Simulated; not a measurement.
# Timings for MoN4H6: r²SCAN, CCSD(T) and more

MoN4H6 has 11 atoms, and is taken here as neutral and with spin multiplicity 1. A run at the CCSD(T)/def2-SVP level (117 basis functions) took 37 s, on 2 threads of an Arm Neoverse V1. Every run below took under a minute.

Neighbour distances: Mo–N 1.73 to 1.93 Å, N–N 1.23 Å, Mo–H 1.73 Å, N–H 1.02 to 1.03 Å. Single points, computed with an electronic-structure code. Settings: core potential. Each one ran with 2 threads of an Arm Neoverse V1.

| Method | Basis | Energy (hartree) | Correlation energy (hartree) | Wall time | Notes |
| --- | --- | --- | --- | --- | --- |
| MP2 | def2-TZVPP (264 functions) | −290.28555 | −1.43688 | 12 s | 4 frozen orbitals |
| CCSD(T) | def2-SVP (117 functions) | −289.70950 | −1.15723 | 37 s | 4 frozen orbitals |

No ratio is drawn from the two times, since the runs differ in settings.

Another geometry was used too. Neighbour distances: Mo–N 1.75 to 1.92 Å, N–N 1.22 Å, Mo–H 1.62 Å, N–H 1.02 to 1.03 Å. Single point, run with an electronic-structure code. Settings: def2-SVP (117 functions); no search from other starts; core potential. r²SCAN-D4 took 2.6 s on 2 threads of an Arm Neoverse V1. Result: energy −290.57298 hartree, HOMO–LUMO gap 2.63 eV.

The CCSD(T)/def2-SVP run was launched with `dft run input.yaml --threads 2 --pin off --max-ram 5220MiB --events-out events.jsonl --progress --plain --runs-dir runs`.

Each time is the wall time of a single run on a shared host, where other jobs can slow it. The times of the program are those of a development build of December 2026. Unless noted, its times include a search for a lower state from other starts. Results belong to these settings; their convergence is not shown here.
